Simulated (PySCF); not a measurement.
# How long does B3LYP take for C3H9BF3N?

C3H9BF3N (SMILES [BH3-][NH+](C)CC(F)(F)F) has 17 atoms, and is taken here as neutral and with spin multiplicity 1. An NMR calculation at the B3LYP/6-311G** level (198 basis functions) needed 25 s in PySCF, on 1 thread of an Arm Neoverse V2. Every run below took under a minute.

Neighbour distances include: C–F 1.34 Å, C–N 1.45 to 1.46 Å, B–N 1.66 Å, C–C 1.53 Å. NMR calculations, computed with PySCF 2.14.0 (with in-house routines). Settings: density fitting. Each one ran with 1 thread of an Arm Neoverse V2.
- B3LYP (6-311G**, 198 functions): 25 s; mean C shielding 106.9 ppm, mean H shielding 29.50 ppm, HOMO–LUMO gap 8.32 eV
- PBE0 (pcSseg-1, 181 functions; also field gradients): 24 s; mean C shielding 108.6 ppm, mean H shielding 28.99 ppm, HOMO–LUMO gap 8.81 eV
- ωB97X-D (def2-SVPD, 241 functions; also field gradients): 36 s; mean C shielding 120.4 ppm, mean H shielding 29.23 ppm, HOMO–LUMO gap 11.85 eV

No ratio to B3LYP/6-311G** is drawn for PBE0/pcSseg-1 or ωB97X-D/def2-SVPD, since the runs differ in settings.

Each time is the wall time of a single run on a host shared with other jobs, which makes it rough. The results hold for the settings shown, and need not be converged.
